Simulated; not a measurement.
# Timings for Si2H2ClF: HF and r²SCAN

Si2H2ClF has 6 atoms, and is taken here as neutral and with spin multiplicity 1. A run at the r²SCAN-D4/def2-SVP level (78 basis functions) took 4.8 s, on 1 thread of an Intel Xeon at 2.5 GHz (Skylake/Cascade Lake). Every run below took under ten seconds.

Neighbour distances: Si–Si 2.18 Å, Si–F 1.69 Å, Cl–H 1.28 Å, Si–H 1.47 Å. No bond of normal length joins HCl and Si2HF, which come within 1.85 Å. Single points, computed with an electronic-structure code. Each one ran with 1 thread of an Intel Xeon at 2.5 GHz (Skylake/Cascade Lake).

| Method | Basis | Energy (hartree) | HOMO–LUMO gap (eV) | Wall time | Notes |
| --- | --- | --- | --- | --- | --- |
| r²SCAN-D4 | def2-SVP (78 functions) | −1139.62452 | 0.71 | 4.8 s | no search from other starts |
| HF | STO-3G (34 functions) | −1124.79463 | – | 1.2 s |  |

No cost ratio is given, since the runs differ in settings. A busy host probably lengthened the run of r²SCAN-D4/def2-SVP.

The r²SCAN-D4/def2-SVP run was launched with `dft run input.yaml --threads 1 --pin off --max-ram 2610MiB --events-out events.jsonl --progress --plain --runs-dir runs`.

Each time is the wall time of a single run on a shared host, where other jobs can slow it. The program was a development build of December 2026, and later builds may differ in speed. Unless noted, its times include a search for a lower state from other starts. Results belong to these settings; their convergence is not shown here.
